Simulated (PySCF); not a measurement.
# C3H10Ge2: results and run times by method

C3H10Ge2 (SMILES C[C]([GeH3])=[CH][GeH3]) has 15 atoms, and is taken here as neutral and with spin multiplicity 1. A run at the PBE0/def2-SVP level (156 basis functions) finished in 27 s in PySCF, on 1 thread of an Intel Xeon at 2.5 GHz. Every run below took under a minute.

Neighbour distances: Ge–C 1.95 to 1.96 Å, C–C 1.33 to 1.49 Å, Ge–H 1.49 to 1.50 Å, C–H 1.08 to 1.09 Å. Single point, computed with PySCF 2.14.0 (with in-house routines). Settings: def2-SVP (156 functions); density fitting; continuum solvent, water. PBE0 took 27 s on 1 thread of an Intel Xeon at 2.5 GHz. Result: energy −4273.01131 hartree, HOMO–LUMO gap 7.14 eV, dipole 0.72 D.

Another geometry was used too. Neighbour distances: Ge–C 1.94 to 1.95 Å, C–C 1.34 to 1.50 Å, Ge–H 1.49 to 1.50 Å, C–H 1.09 Å. Single point, computed with PySCF 2.14.0 (with in-house routines). Settings: pcseg-1 (146 functions); density fitting; continuum solvent, tetrahydrofuran. TPSS took 36 s on 1 thread of an Intel Xeon at 2.5 GHz. Result: energy −4273.77793 hartree, HOMO–LUMO gap 5.12 eV, dipole 1.54 D.

Each time is the wall time of a single run on a host shared with other jobs, which makes it rough. Results belong to these settings; their convergence is not shown here.
